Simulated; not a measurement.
# C5H9OP: results and run times by method

C5H9OP (SMILES C=CP1(=O)CCC1) has 16 atoms, and is taken here as neutral and with spin multiplicity 1. A run at the CCSD(T)/def2-SVP level (147 basis functions) needed 33 s, on 4 threads of an Arm Neoverse V1.

Neighbour distances: P–O 1.49 Å, C–P 1.81 to 1.84 Å, C–C 1.33 to 1.55 Å, C–H 1.09 to 1.10 Å. Single points, run with an electronic-structure code. Hardware for each run: 4 threads of an Arm Neoverse V1.
- MP2 (def2-TZVPP, 354 functions; 11 frozen orbitals): 11 s; energy −611.51737 hartree, correlation energy −1.22427 hartree
- CCSD(T) (def2-SVP, 147 functions; 11 frozen orbitals): 33 s; energy −610.93188 hartree, correlation energy −1.08919 hartree

No cost ratio is given, since the runs differ in settings.

Another geometry was used too. Neighbour distances: P–O 1.47 Å, C–P 1.81 to 1.86 Å, C–C 1.32 to 1.54 Å, C–H 1.08 to 1.09 Å. Single point, computed with an electronic-structure code. Settings: def2-SVP (147 functions); no search from other starts. r²SCAN-D4 took 1.9 s on 4 threads of an Arm Neoverse V1. Result: energy −612.01144 hartree.

The CCSD(T)/def2-SVP run was launched with `dft run input.yaml --threads 4 --pin off --max-ram 7830MiB --events-out events.jsonl --progress --plain --runs-dir runs`.

Each time is the wall time of a single run on a host shared with other jobs, which makes it rough. The program was a development build of December 2026, and later builds may differ in speed. Unless noted, its times include a search for a lower state from other starts. The results hold for the settings shown, and need not be converged.
